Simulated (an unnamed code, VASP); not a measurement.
# Timings for BiTeI: PBE, HSE06 and more

The system is a slab of composition BiTeI. A run at the HSE06 level (3 atoms, 6×6×1 k mesh) took 4.1 min in the unnamed code, on 4 threads of an Intel Xeon Platinum 8488C (Sapphire Rapids).

Cell: 3 atoms, edges of 4.277, 4.277 and 31.317 Å, angles of 90°, 90° and 120°. Single points with forces, stress and bands on a path, run with the unnamed code. Settings: no spin polarisation.

| Method | Basis | k mesh | Gap (eV) | Largest force (eV/Å) | Wall time | Hardware | Notes |
| --- | --- | --- | --- | --- | --- | --- | --- |
| PBE | PAW, 420 eV | 12×12×1 | 1.65 | 0.150 | 8.9 s | 4 threads, Intel Xeon Platinum 8488C (Sapphire Rapids) |  |
| r²SCAN | PAW, 500 eV | 12×12×1 | 1.87 | 0.003 | 14 s | 4 threads, Intel Xeon Platinum 8488C (Sapphire Rapids) |  |
| HF | PAW, 420 eV | 6×6×1 | 6.68 | 0.432 | 6.0 min | 4 threads, Intel Xeon Platinum 8488C (Sapphire Rapids) |  |
| HSE06 | PAW, 420 eV | 6×6×1 | 2.21 | 0.161 | 4.1 min | 4 threads, Intel Xeon Platinum 8488C (Sapphire Rapids) | also fields on a grid |
| HSE06 | PAW, 420 eV | 6×6×1 | 2.21 | 0.161 | 84 s | 1 × NVIDIA H100 + 2 threads, AMD EPYC 7R13 (Zen 3) | also fields on a grid |
| PBE0 | PAW, 420 eV | 6×6×1 | 2.87 | 0.169 | 5.0 min | 4 threads, Intel Xeon Platinum 8488C (Sapphire Rapids) | also fields on a grid |

No ratio to PBE is drawn for the higher levels, since the runs differ in hardware or settings.

The cell is the same as above. Single points with forces and stress, run with VASP 6.6.1. Settings: a 6×6×1 k mesh; no spin polarisation. Each one ran with 1 MPI rank on an Intel Xeon.

| Method | Basis | Gap (eV) | Largest force (eV/Å) |
| --- | --- | --- | --- |
| PBE | PAW (Bi_d, I, Te), 400 eV | 1.65 | 0.156 |
| r²SCAN | PAW (Bi_d, I, Te), 440 eV | 1.88 | 0.014 |
| PBE0 | PAW (Bi_d, I, Te), 400 eV | 2.90 | 0.188 |

The gap is 1.25 eV wider with PBE0 than with PBE.

The starting cell is the same as above. Relaxation of the atoms and part of the cell, computed with the unnamed code. Further output: fields on a grid. Settings: plane waves to 420 eV with PAW; a 6×6×1 k mesh; no spin polarisation. HSE06 took 8.8 min on 4 threads of an Intel Xeon Platinum 8488C (Sapphire Rapids). Result: gap 2.26 eV.

Another structure of this composition, at the start: 3 atoms, edges of 4.426, 4.426 and 30.795 Å, angles of 90°, 90° and 120°. Relaxations of the atoms and part of the cell, computed with the unnamed code. Settings: a 6×6×1 k mesh; no spin polarisation. Hardware for each run: 4 threads of an AMD EPYC 7R43 (Zen 3).

| Method | Basis | Gap (eV) | Wall time | Notes |
| --- | --- | --- | --- | --- |
| PBEsol | PAW, 420 eV | 1.57 | 16 s |  |
| r²SCAN | PAW, 500 eV | 1.86 | 42 s | also fields on a grid |

No cost ratio is given, since the runs differ in settings.

The HSE06 (single point, CPU) run was launched with `dft run input.yaml --threads 4 --pin off --max-ram 5529MiB --backend cpu --events-out ev --progress --plain --runs-dir out`.

Each time is the wall time of a single run on a host shared with other jobs, which makes it rough. Other jobs may have used the GPU too. The times of the unnamed code are those of a development build of December 2026. Gaps lie between the cell's highest filled and lowest empty level on the k mesh. Results belong to these settings; their convergence is not shown here.
